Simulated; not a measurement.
# What PBE and PBE0 cost for Al9P9H24

Al9P9H24 has 42 atoms, and is taken here with a charge of −1 and with spin multiplicity 2. A run at the PBE0-D4/def2-TZVP level (810 basis functions) finished in 23 s, on one NVIDIA H100 GPU and 2 threads of an AMD EPYC 7R13 (Zen 3).

Neighbour distances: Al–P 2.39 to 2.48 Å, P–H 1.43 Å, Al–H 1.60 Å. Single points, computed with an electronic-structure code. Settings: def2-TZVP (810 functions); unrestricted; no search from other starts; density fitting. Hardware for each run: one NVIDIA H100 GPU and 2 threads of an AMD EPYC 7R13 (Zen 3).
- PBE-D4 (started from an earlier run): 18 s; energy −5266.55784 hartree
- PBE0-D4: 23 s; energy −5267.05795 hartree

No cost ratio is given, since the runs differ in settings. The highest filled level lies above zero in at least one run, where the extra charge is then held only by the finite basis.

The PBE0-D4 run was launched with `dft run in.yaml --threads 2 --pin off --events-out ev --progress --plain --max-ram 32768MiB --backend cuda --devices 0, --max-vram 18GiB`.

Times are wall-clock times, each measured once on a shared host, where other jobs can slow it. Other jobs may have used the GPU too. The program was a development build of December 2026, and later builds may differ in speed. Results belong to these settings; their convergence is not shown here.
